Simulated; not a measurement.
YbH12O6 at 3 levels of theory: results, times and hardware

YbH12O6 has 19 atoms, and is taken here with a charge of +2 and with spin multiplicity 3, which need not be its ground state. A run at the PBE-QIDH/def2-TZVP level (354 basis functions) finished in 9.1 min, on 4 threads of an Intel Xeon at 2.5 GHz, building on an earlier run. Every run below took under ten minutes.

Neighbour distances: Yb–O 2.30 Å, O–H 0.99 Å. Single points, computed with an electronic-structure code. Settings: def2-TZVP (354 functions); unrestricted; no search from other starts; core potential. Hardware for each run: 4 threads of an Intel Xeon at 2.5 GHz.

Method    Energy (hartree)  Wall time  Notes
PBE-D4    −1617.46416       75 s       started from an earlier run
PBE0-D4   −1617.09882       9.7 min
PBE-QIDH  −1616.14496       9.1 min    10 frozen orbitals; started from an earlier run

No ratio to PBE-D4 is drawn for PBE0-D4 or PBE-QIDH, because of different settings or a start from an earlier run.

The PBE-QIDH run was launched with:
    dft run in.yaml --threads 4 --pin off --events-out ev --progress --plain --max-ram 6963MiB

Each time is the wall time of a single run on a host shared with other jobs, which makes it rough. The program was a development build of December 2026, and later builds may differ in speed. The results hold for the settings shown, and need not be converged.
